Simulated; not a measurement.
# Cs3LiCl4: results and run times by method

The system is a crystal of composition Cs3LiCl4. A relaxation of cell and atoms at the r²SCAN+rVV10 level (8 atoms, 6×6×4 k mesh) needed 3.1 min, on 4 threads of an Intel Xeon 6975P-C (Granite Rapids). Every run below took under five minutes.

Starting cell: 8 atoms, space group C2/m, edges of 7.874, 7.874 and 7.984 Å, angles of 101.2°, 101.2° and 33.7°, 33.62 Å³ per atom. Relaxation of cell and atoms, run with an electronic-structure code. Further output: fields on a grid. Settings: plane waves to 500 eV with PAW; a 6×6×4 k mesh; no spin polarisation. r²SCAN+rVV10 took 3.1 min on 4 threads of an Intel Xeon 6975P-C (Granite Rapids). Result: relaxed volume 33.56 Å³/atom, gap 5.18 eV.

Starting cell: 8 atoms, space group C2/m, edges of 8.071, 8.071 and 8.106 Å, angles of 99.4°, 99.4° and 33.7°, 36.10 Å³ per atom. Relaxation of cell and atoms, computed with an electronic-structure code. Settings: plane waves to 420 eV with PAW; a 6×6×4 k mesh; no spin polarisation. PBEsol took 47 s on 4 threads of an Intel Xeon 6975P-C (Granite Rapids). Result: relaxed volume 33.62 Å³/atom, gap 4.60 eV.

The r²SCAN+rVV10 run was launched with `dft run input.yaml --threads 4 --pin off --max-ram 4608MiB --backend cpu --events-out ev --progress --plain --runs-dir out`.

Times are wall-clock times, each measured once on a shared host, where other jobs can slow it. The times of the program are those of a development build of December 2026. Gaps are read on the k mesh, which can miss the band edges. The results hold for the settings shown, and need not be converged.
